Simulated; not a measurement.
# FeRh at 2 levels of theory: results, times and hardware

The system is a crystal of composition FeRh. A relaxation of cell and atoms at the r²SCAN level (2 atoms, 18×18×18 k mesh) finished in 91 s, on 1 thread of an Intel Xeon 6975P-C (Granite Rapids). Every run below took under five minutes.

Starting cell: 2 atoms, space group Pm-3m, edges of 3.011 Å, angles of 90°, 13.65 Å³ per atom. Relaxations of cell and atoms, computed with an electronic-structure code. Further output: populations. Settings: an 18×18×18 k mesh; spin-polarised.

| Method | Basis | Relaxed volume (Å³/atom) | Gap (eV) | Net moment (μB) | Wall time | Hardware |
| --- | --- | --- | --- | --- | --- | --- |
| PBE | PAW, 420 eV | 13.61 | none | 4.24 | 80 s | 1 thread, Arm Neoverse V2 |
| r²SCAN | PAW, 500 eV | 13.40 | none | 4.41 | 91 s | 1 thread, Intel Xeon 6975P-C (Granite Rapids) |

No ratio is drawn from the two times, since the runs differ in hardware and settings.

The r²SCAN run was launched with `dft run input.yaml --threads 1 --pin off --max-ram 2560MiB --backend cpu --events-out ev --progress --plain --runs-dir out`.

Each time is the wall time of a single run on a shared host, where other jobs can slow it. The program was a development build of December 2026, and later builds may differ in speed. With spin, its times can include a search for a lower state. Some runs may not have reached the lowest state. Results belong to these settings; their convergence is not shown here.
